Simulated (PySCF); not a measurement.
# How long does WP04 take for C5H4N2S?

C5H4N2S (SMILES Cc1cc(C#N)ns1) has 12 atoms, and is taken here as neutral and with spin multiplicity 1. An NMR calculation at the WP04/pcSseg-1 level (163 basis functions) finished in 17 s in PySCF, on 1 thread of an Arm Neoverse V1. Every run below took under a minute.

Neighbour distances include: N–S 1.62 Å, C–S 1.73 Å, C–N 1.15 to 1.32 Å, C–C 1.37 to 1.48 Å. NMR calculations, run with PySCF 2.14.0 (with in-house routines). Settings: density fitting. Each run used 1 thread of an Arm Neoverse V1.

| Method | Basis | Mean C shielding (ppm) | Mean H shielding (ppm) | HOMO–LUMO gap (eV) | Wall time | Notes |
| --- | --- | --- | --- | --- | --- | --- |
| revPBE | def2-SVP (136 functions) | 84.4 | 28.14 | 4.25 | 20 s |  |
| WP04 | pcSseg-1 (163 functions) | 54.1 | 27.88 | 5.02 | 17 s | continuum solvent, methanol |

No ratio is drawn from the two times, since the runs differ in settings.

Each time is the wall time of a single run on a host shared with other jobs, which makes it rough. The results hold for the settings shown, and need not be converged.
